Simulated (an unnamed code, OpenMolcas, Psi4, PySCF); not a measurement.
# How long does CCSD(T) take for NH4?

NH4 has 5 atoms, and is taken here with a charge of +2 and with spin multiplicity 2. A run at the CCSD(T)/def2-TZVPP level (87 basis functions) took 18 s in the unnamed code, on 1 thread of an Arm Neoverse V1.

Neighbour distances: N–H 1.02 Å. Single points, computed with the unnamed code. Settings: unrestricted. Hardware for each run: 1 thread of an Arm Neoverse V1.

| Method | Basis | Energy (hartree) | Correlation energy (hartree) | Wall time | Notes |
| --- | --- | --- | --- | --- | --- |
| PBE | def2-TZVPP (87 functions) | −55.87771 | – | 9.3 s |  |
| revPBE | def2-TZVPP (87 functions) | −55.93802 | – | 9.3 s |  |
| r²SCAN | def2-TZVPP (87 functions) | −55.91856 | – | 19 s |  |
| HF | def2-TZVPP (87 functions) | −55.63277 | – | 4.2 s |  |
| B3LYP | def2-TZVPP (87 functions) | −55.95134 | – | 6.3 s |  |
| HSE06 | def2-TZVPP (87 functions) | −55.88102 | – | 6.6 s |  |
| ωB97M-V | def2-TZVPP (87 functions) | −55.91367 | – | 29 s |  |
| PBE-QIDH | def2-TZVPP (87 functions) | −55.87151 | – | 26 s | 1 frozen orbital |
| MP2 | def2-TZVPP (87 functions) | −55.81129 | −0.17852 | 3.9 s | 1 frozen orbital |
| RPA@PBE | def2-TZVPP (87 functions) | −55.96537 | −0.34510 | 14 s | 1 frozen orbital |
| CCSD(T) | def2-TZVPP (87 functions) | −55.83471 | −0.20194 | 18 s | 1 frozen orbital |
| CCSDT | 6-31G (17 functions) | −55.67567 | −0.10133 | 2.1 s | 1 frozen orbital |
| CCSDT(Q) | 6-31G (17 functions) | −55.67582 | −0.10148 | 2.2 s | 1 frozen orbital |
| CCSDTQ | 3-21G (17 functions) | −55.39247 | −0.10356 | 29 s | 1 frozen orbital |
| full CI | 3-21G (17 functions) | −55.39246 | – | 12 s | 1 frozen orbital |

No ratio to PBE/def2-TZVPP is drawn for the higher levels, because of different settings or searches for a lower state. MP2/def2-TZVPP gives 88 % of the correlation energy of CCSD(T)/def2-TZVPP. The T1 diagnostic reaches 0.079, so coupled cluster is less dependable here than usual.

The geometry is the same as above. Single points, computed with Psi4 1.11. Settings: def2-TZVPP (87 functions); unrestricted.

| Method | Energy (hartree) | Correlation energy (hartree) | Hardware | Notes |
| --- | --- | --- | --- | --- |
| PBE | −55.87771 | – | 1 thread, Intel Xeon at 2.5 GHz (Skylake/Cascade Lake) | also forces |
| r²SCAN | −55.91855 | – | 1 thread, Intel Xeon Platinum 8581C (Emerald Rapids) | also forces |
| HF | −55.63165 | – | 1 thread, Intel Xeon at 2.5 GHz (Skylake/Cascade Lake) | also forces |
| B3LYP | −55.94872 | – | 1 thread, Intel Xeon Platinum 8581C (Emerald Rapids) | also forces |
| DSD-PBEP86 | −55.84733 | – | 1 thread, Intel Xeon at 2.5 GHz (Skylake/Cascade Lake) | 1 frozen orbital; density fitting for correlation |
| MP2 | −55.81117 | −0.17952 | 1 thread, Intel Xeon at 2.5 GHz (Skylake/Cascade Lake) | 1 frozen orbital |
| MP3 | −55.82802 | −0.19637 | 1 thread, Intel Xeon at 2.5 GHz (Skylake/Cascade Lake) | 1 frozen orbital |
| CCSD(T) | −55.83472 | −0.20306 | 1 thread, Intel Xeon at 2.5 GHz (Skylake/Cascade Lake) | 1 frozen orbital |

MP2 gives 88 % of the correlation energy of CCSD(T).

The geometry is the same as above. Single points, run with PySCF 2.14.0. Settings: def2-TZVPP (87 functions); unrestricted. Hardware for each run: 1 thread of an Arm Neoverse V2.

| Method | Energy (hartree) | Correlation energy (hartree) | Notes |
| --- | --- | --- | --- |
| PBE | −55.87771 | – |  |
| r²SCAN | −55.91855 | – |  |
| PBE0 | −55.88149 | – |  |
| B2PLYP | −55.89760 | – | 1 frozen orbital |
| CCSD(T) | −55.83472 | −0.20306 | 1 frozen orbital |

The geometry is the same as above. Single points, computed with OpenMolcas 26.06. Settings: def2-TZVPP (87 functions). Each run used 1 thread of an Intel Xeon 6975P-C (Granite Rapids).

| Method | Energy (hartree) | Notes |
| --- | --- | --- |
| PBE | −55.87771 | unrestricted |
| r²SCAN | −55.91855 | unrestricted |
| HF | −55.63165 | unrestricted |
| PBE0 | −55.88403 | unrestricted |
| CCSD(T) | −55.83469 | 1 frozen orbital; restricted open-shell |

The CCSD(T)/def2-TZVPP (unnamed code) run was launched with `dft run run.yaml --threads 1 --pin off --max-ram 3480MiB --events-out events.jsonl --progress --plain --runs-dir runs`.

Times are wall-clock times, each measured once on a host shared with other jobs, which makes it rough. The unnamed code was a development build of December 2026, and later builds may differ in speed. Unless noted, its times include a search for a lower state from other starts. Results belong to these settings; their convergence is not shown here.
